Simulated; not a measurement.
The cost of calculations on CH5AlF2OS

CH5AlF2OS has 11 atoms, and is taken here as neutral and with spin multiplicity 1. A geometry optimisation at the B3LYP/6-31G level (72 basis functions) needed 2.4 min, on 2 threads of an Intel Xeon Platinum 8259CL (Cascade Lake). Every run below took under five minutes.

Neighbour distances at the start include: Al–F 1.69 Å, Al–O 1.81 Å, C–O 1.45 Å, S–H 1.37 to 1.38 Å. No bond of normal length joins CH3AlF2O and H2S, which come within 2.27 Å. Geometry optimisation, computed with an electronic-structure code. Settings: 6-31G (72 functions); unrestricted. B3LYP took 2.4 min on 2 threads of an Intel Xeon Platinum 8259CL (Cascade Lake). Result: energy −956.71399 hartree, dipole 4.04 D.

Neighbour distances at the start include: Al–F 1.63 Å, Al–O 1.81 Å, C–O 1.46 Å, S–H 1.36 Å. No bond of normal length joins CH3AlF2O and H2S, which come within 2.26 Å. Geometry optimisation, run with an electronic-structure code. Settings: STO-3G (43 functions). r²SCAN took 90 s on 1 thread of an Arm Neoverse V2. Result: energy −944.88950 hartree, dipole 2.47 D.

The B3LYP/6-31G run was launched with:
    dft run input.yaml --threads 2 --pin off --max-ram 3072MiB --backend cpu --events-out ev --progress --plain --runs-dir out

Each time is the wall time of a single run on a host shared with other jobs, which makes it rough. The program was a development build of December 2026, and later builds may differ in speed. Unless noted, its times include a search for a lower state from other starts. The results hold for the settings shown, and need not be converged.
